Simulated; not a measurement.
The cost of calculations on C3H3F3O3

C3H3F3O3 (SMILES FC1OCOC(F)(F)O1) has 12 atoms, and is taken here as neutral and with spin multiplicity 1. A run at the r²SCAN-D4/def2-SVP level (141 basis functions) needed 2.2 s, on 4 threads of an Arm Neoverse V1. Every run below took under ten seconds.

Neighbour distances: C–F 1.33 to 1.37 Å, C–O 1.35 to 1.41 Å, C–H 1.09 to 1.10 Å. Single points, computed with an electronic-structure code. Hardware for each run: 4 threads of an Arm Neoverse V1.

Method     Basis                     Energy (hartree)  Wall time  Notes
r²SCAN-D4  def2-SVP (141 functions)  −640.54764        2.2 s      no search from other starts
HF         STO-3G (48 functions)     −629.64545        0.24 s

No cost ratio is given, since the runs differ in settings.

The r²SCAN-D4/def2-SVP run was launched with:
    dft run input.yaml --threads 4 --pin off --max-ram 7830MiB --events-out events.jsonl --progress --plain --runs-dir runs

Times are wall-clock times, each measured once on a shared host, where other jobs can slow it. The program was a development build of December 2026, and later builds may differ in speed. Unless noted, its times include a search for a lower state from other starts. Results belong to these settings; their convergence is not shown here.
